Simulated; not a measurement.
Ti3Se4: results and run times by method

Ti3Se4 has 7 atoms, and is taken here as neutral and with spin multiplicity 1. A run at the PBE0-D4/def2-TZVP level (327 basis functions) took 45 s, on 4 threads of an Arm Neoverse V1.

Neighbour distances: Ti–Se 2.37 to 2.52 Å, Ti–Ti 2.66 to 2.88 Å. Single points, computed with an electronic-structure code. Settings: def2-TZVP (327 functions); no search from other starts. Hardware for each run: 4 threads of an Arm Neoverse V1.

Method     Energy (hartree)  HOMO–LUMO gap (eV)  Wall time  Notes
PBE-D4     −12152.92576      0.15                13 s       started from an earlier run
r²SCAN-D4  −12154.86129      0.36                30 s       started from an earlier run
PBE0-D4    −12153.21807      2.12                45 s

No ratio to PBE-D4 is drawn for r²SCAN-D4 or PBE0-D4, because of different settings or a start from an earlier run.

The PBE0-D4 run was launched with:
    dft run in.yaml --threads 4 --pin off --events-out ev --progress --plain --max-ram 6963MiB

Each time is the wall time of a single run on a host shared with other jobs, which makes it rough. The program was a development build of December 2026, and later builds may differ in speed. Results belong to these settings; their convergence is not shown here.
